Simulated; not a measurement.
# How long does CCSD(T) take for C3H6B2N2?

C3H6B2N2 (SMILES Bc1cnc(B)[nH]1) has 13 atoms, and is taken here as neutral and with spin multiplicity 1. A run at the CCSD(T)/def2-SVP level (128 basis functions) needed 9.0 s, on 2 threads of an Intel Xeon 6975P-C (Granite Rapids).

Neighbour distances include: C–N 1.34 to 1.37 Å, C–C 1.42 Å, B–C 1.52 to 1.53 Å, N–H 1.02 Å. Single points, run with an electronic-structure code. Hardware for each run: 2 threads of an Intel Xeon 6975P-C (Granite Rapids).

| Method | Basis | Energy (hartree) | Correlation energy (hartree) | Wall time | Notes |
| --- | --- | --- | --- | --- | --- |
| MP2 | def2-TZVPP (301 functions) | −276.51144 | −1.07077 | 6.9 s | 7 frozen orbitals |
| CCSD(T) | def2-SVP (128 functions) | −276.09532 | −0.96064 | 9.0 s | 7 frozen orbitals |

No ratio is drawn from the two times, since the runs differ in settings.

Another geometry was used too. Neighbour distances include: C–N 1.33 to 1.37 Å, C–C 1.40 Å, B–C 1.52 to 1.53 Å, N–H 1.01 Å. Single point, run with an electronic-structure code. Settings: def2-SVP (128 functions); no search from other starts. r²SCAN-D4 took 1.2 s on 2 threads of an Intel Xeon 6975P-C (Granite Rapids). Result: energy −276.73450 hartree, HOMO–LUMO gap 3.21 eV.

The CCSD(T)/def2-SVP run was launched with `dft run input.yaml --threads 2 --pin off --max-ram 5220MiB --events-out events.jsonl --progress --plain --runs-dir runs`.

Each time is the wall time of a single run on a shared host, where other jobs can slow it. The times of the program are those of a development build of December 2026. Unless noted, its times include a search for a lower state from other starts. Results belong to these settings; their convergence is not shown here.
